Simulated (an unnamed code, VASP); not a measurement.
# What r²SCAN cost for TaRu2Ga

The system is a crystal of composition TaRu2Ga. A relaxation of cell and atoms at the r²SCAN level (4 atoms, 14×14×14 k mesh) finished in 90 s in the unnamed code, on 1 thread of an Intel Xeon Platinum 8488C (Sapphire Rapids).

Starting cell: 4 atoms, space group Fm-3m, edges of 4.380 Å, angles of 60°, 14.86 Å³ per atom. Relaxation of cell and atoms, run with the unnamed code. Settings: plane waves to 500 eV with PAW; a 14×14×14 k mesh; no spin polarisation. r²SCAN took 90 s on 1 thread of an Intel Xeon Platinum 8488C (Sapphire Rapids). Result: relaxed volume 14.54 Å³/atom, no gap.

The cell is the same as at the start above. Single point with fields on a grid, run with VASP 6.6.1. Settings: plane waves to 500 eV with PAW (Ga_d, Ru_pv, Ta_pv); a 6×6×6 k mesh; no spin polarisation; PBE. Result: no gap, pressure 0.1 GPa.

The r²SCAN run was launched with `dft run input.yaml --threads 1 --pin off --max-ram 2560MiB --backend cpu --events-out ev --progress --plain --runs-dir out`.

Each time is the wall time of a single run on a shared host, where other jobs can slow it. The unnamed code was a development build of December 2026, and later builds may differ in speed. Results belong to these settings; their convergence is not shown here.
